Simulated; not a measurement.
# The cost of calculations on KEuS2

The system is a crystal of composition KEuS2. A run at the LC-ωPBE level (4 atoms, 6×6×6 k mesh) took 8.7 min, on 4 threads of an Arm Neoverse V1, building on an earlier run. Every run below took under ten minutes.

Cell: 4 atoms, space group R-3m, edges of 7.524 Å, angles of 31.9°, 26.45 Å³ per atom. Single points with forces, stress, populations and fields on a grid, computed with an electronic-structure code. Settings: plane waves to 420 eV with PAW; a 6×6×6 k mesh; spin-polarised. Hardware for each run: 4 threads of an Arm Neoverse V1.

| Method | Gap (eV) | Pressure (GPa) | Largest force (eV/Å) | Net moment (μB) | Wall time | Notes |
| --- | --- | --- | --- | --- | --- | --- |
| PBE | none | 1.9 | 0.058 | 6.00 | 6.7 s |  |
| LC-ωPBE | 5.82 | −0.2 | 0.209 | 6.00 | 8.7 min | started from an earlier run; also DOS |

No ratio is drawn from the two times, since the runs differ in settings. LC-ωPBE gives a gap of 5.82 eV where PBE gives none.

The LC-ωPBE run was launched with `dft run input.yaml --threads 4 --pin off --max-ram 6144MiB --backend cpu --events-out ev --progress --plain --runs-dir out`.

Times are wall-clock times, each measured once on a shared host, where other jobs can slow it. The program was a development build of December 2026, and later builds may differ in speed. With spin, its times can include a search for a lower state. Gaps are read on the k mesh, which can miss the band edges. Results belong to these settings; their convergence is not shown here.
